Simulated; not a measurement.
What PBE and HSE06 cost for NaSi11N16H

The system is a supercell of composition NaSi11N16H. A run at the HSE06 level (29 atoms, 1×1×1 shifted k mesh) needed 7.0 s, on 8 threads of an Intel Xeon Platinum 8488C (Sapphire Rapids), building on an earlier run. Every run below took under ten seconds.

Cell: 29 atoms, edges of 7.663, 7.663 and 5.852 Å, angles of 90°, 90° and 120°, 10.26 Å³ per atom. Single points with forces, run with an electronic-structure code. Settings: a 1×1×1 shifted k mesh; no spin polarisation. Hardware for each run: 8 threads of an Intel Xeon Platinum 8488C (Sapphire Rapids).

Method  Basis                         Gap (eV)  Largest force (eV/Å)  Wall time  Notes
PBE     PAW (an earlier set), 550 eV  3.38      0.015                 1.6 s
r²SCAN  PAW (an earlier set), 500 eV  3.88      0.372                 2.2 s
HSE06   PAW (an earlier set), 420 eV  5.14      0.476                 7.0 s      started from an earlier run; also populations and analysis of states

No ratio to PBE is drawn for r²SCAN or HSE06, since the runs differ in settings.

The HSE06 run was launched with:
    dft run input.yaml --threads 8 --pin off --max-ram 19783MiB --backend cpu --events-out ev --progress --plain --runs-dir out

Each time is the wall time of a single run on a host shared with other jobs, which makes it rough. The times of the program are those of a development build of December 2026. Gaps lie between the cell's highest filled and lowest empty level on the k mesh. The 1×1×1 mesh is coarse, and a denser one would cost more. Results belong to these settings; their convergence is not shown here.
